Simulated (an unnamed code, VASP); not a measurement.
# The cost of calculations on Na3SbAs2

The system is a crystal of composition Na3SbAs2. A relaxation of cell and atoms at the r²SCAN+rVV10 level (6 atoms, 6×6×4 k mesh) took 41 s in the unnamed code, on 2 threads of an AMD EPYC 7R13 (Zen 3).

Starting cell: 6 atoms, space group P-3m1, edges of 4.861, 4.861 and 6.533 Å, angles of 90°, 90° and 120°, 22.29 Å³ per atom. Relaxation of cell and atoms, computed with the unnamed code. Settings: plane waves to 500 eV with PAW; a 6×6×4 k mesh; no spin polarisation. r²SCAN+rVV10 took 41 s on 2 threads of an AMD EPYC 7R13 (Zen 3). Result: relaxed volume 22.24 Å³/atom, no gap.

The cell is the same as at the start above. Single point with forces, stress and fields on a grid, computed with VASP 6.6.1. Settings: plane waves to 500 eV with PAW (As, Na_pv, Sb); a 6×6×4 k mesh; no spin polarisation; PBEsol. Result: no gap, pressure 0.1 GPa.

The r²SCAN+rVV10 run was launched with `dft run input.yaml --threads 2 --pin off --max-ram 20275MiB --backend cpu --events-out ev --progress --plain --runs-dir out`.

Times are wall-clock times, each measured once on a host shared with other jobs, which makes it rough. The unnamed code was a development build of December 2026, and later builds may differ in speed. Results belong to these settings; their convergence is not shown here.
